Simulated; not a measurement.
# Timings for MgSiNH4OF: r²SCAN, CCSD(T) and more

MgSiNH4OF has 9 atoms, and is taken here as neutral and with spin multiplicity 1. A run at the CCSD(T)/def2-SVP level (98 basis functions) took 10 s, on 2 threads of an Arm Neoverse V1. Every run below took under a minute.

Neighbour distances include: Mg–Si 2.72 Å, Si–F 1.62 Å, Si–O 1.60 Å, Si–N 1.81 Å. Single points, run with an electronic-structure code. Each one ran with 2 threads of an Arm Neoverse V1.
- PBE0 (def2-TZVPD, 231 functions; also forces): 9.9 s; energy −721.64221 hartree, HOMO–LUMO gap 6.81 eV, dipole 3.69 D
- MP2 (def2-TZVPP, 223 functions; 9 frozen orbitals): 5.1 s; energy −720.97593 hartree, correlation energy −1.02993 hartree
- CCSD(T) (def2-SVP, 98 functions; 9 frozen orbitals): 10 s; energy −720.19551 hartree, correlation energy −0.72643 hartree

No ratio to PBE0/def2-TZVPD is drawn for MP2/def2-TZVPP or CCSD(T)/def2-SVP, since the runs differ in settings.

Another geometry was used too. Neighbour distances include: Mg–Si 2.48 Å, Si–F 1.64 Å, Si–O 1.56 Å, Si–N 1.80 Å. Single point, run with an electronic-structure code. Settings: def2-SVP (98 functions); no search from other starts. r²SCAN-D4 took 2.3 s on 2 threads of an Arm Neoverse V1. Result: energy −721.46483 hartree.

The CCSD(T)/def2-SVP run was launched with `dft run input.yaml --threads 2 --pin off --max-ram 4350MiB --events-out events.jsonl --progress --plain --runs-dir runs`.

Times are wall-clock times, each measured once on a host shared with other jobs, which makes it rough. The times of the program are those of a development build of December 2026. Unless noted, its times include a search for a lower state from other starts. Results belong to these settings; their convergence is not shown here.
